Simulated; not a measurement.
# CH5Sn2: results and run times by method

CH5Sn2 has 8 atoms, and is taken here with a charge of +1 and with spin multiplicity 1. A run at the r²SCAN-D4/def2-SVP level (91 basis functions) finished in 0.89 s, on 2 threads of an Intel Xeon 6975P-C (Granite Rapids). Every run below took under ten seconds.

Neighbour distances: Sn–C 2.16 Å, C–H 1.11 Å. No bond of normal length joins its 5 pieces, which come within 2.33 Å. Single points, computed with an electronic-structure code. Hardware for each run: 2 threads of an Intel Xeon 6975P-C (Granite Rapids).

| Method | Basis | Energy (hartree) | HOMO–LUMO gap (eV) | Wall time | Notes |
| --- | --- | --- | --- | --- | --- |
| r²SCAN-D4 | def2-SVP (91 functions) | −469.34465 | 1.43 | 0.89 s | no search from other starts; core potential |
| HF | STO-3G (64 functions) | −11966.33579 | – | 0.71 s |  |

No cost ratio is given, since the runs differ in settings.

The r²SCAN-D4/def2-SVP run was launched with `dft run input.yaml --threads 2 --pin off --max-ram 4350MiB --events-out events.jsonl --progress --plain --runs-dir runs`.

Times are wall-clock times, each measured once on a shared host, where other jobs can slow it. The program was a development build of December 2026, and later builds may differ in speed. Unless noted, its times include a search for a lower state from other starts. Results belong to these settings; their convergence is not shown here.
